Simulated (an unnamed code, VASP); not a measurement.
# What PBE and r²SCAN cost for Si8S15

The system is a supercell of composition Si8S15 with a charge of +1 per cell. A run at the r²SCAN level (23 atoms, 3×3×3 k mesh) needed 91 min in VASP, with 1 MPI rank on an Intel Xeon (Emerald Rapids).

Starting cell: 23 atoms, edges of 9.885, 7.581 and 10.219 Å, angles of 65.5°, 57.7° and 70.2°, 25.32 Å³ per atom. Relaxation of the atoms, computed with the unnamed code. Further output: populations, fields on a grid and field gradients. Settings: plane waves to 420 eV with PAW; a 3×3×3 k mesh; spin-polarised; PBE. Result: gap 0.36 eV, net moment 1.00 μB.

Cell: 23 atoms, edges of 9.885, 7.581 and 10.219 Å, angles of 65.5°, 57.7° and 70.2°, 25.32 Å³ per atom. Its atoms' positions may differ from those above. Single point with forces, stress, populations and field gradients, computed with VASP 6.6.1. Settings: plane waves to 440 eV with PAW (S, Si); a 3×3×3 k mesh; spin-polarised. r²SCAN took 91 min with 1 MPI rank on an Intel Xeon (Emerald Rapids). Result: largest force 0.475 eV/Å, net moment 1.00 μB.

The time of r²SCAN includes a first step with PBE, which took 21 min.

Each step of the r²SCAN run was launched with `mpirun -np 1 vasp_std > vasp.out`.

Each time is the wall time of a single run on a shared host, where other jobs can slow it. Gaps lie between the cell's highest filled and lowest empty level on the k mesh. The results hold for the settings shown, and need not be converged.
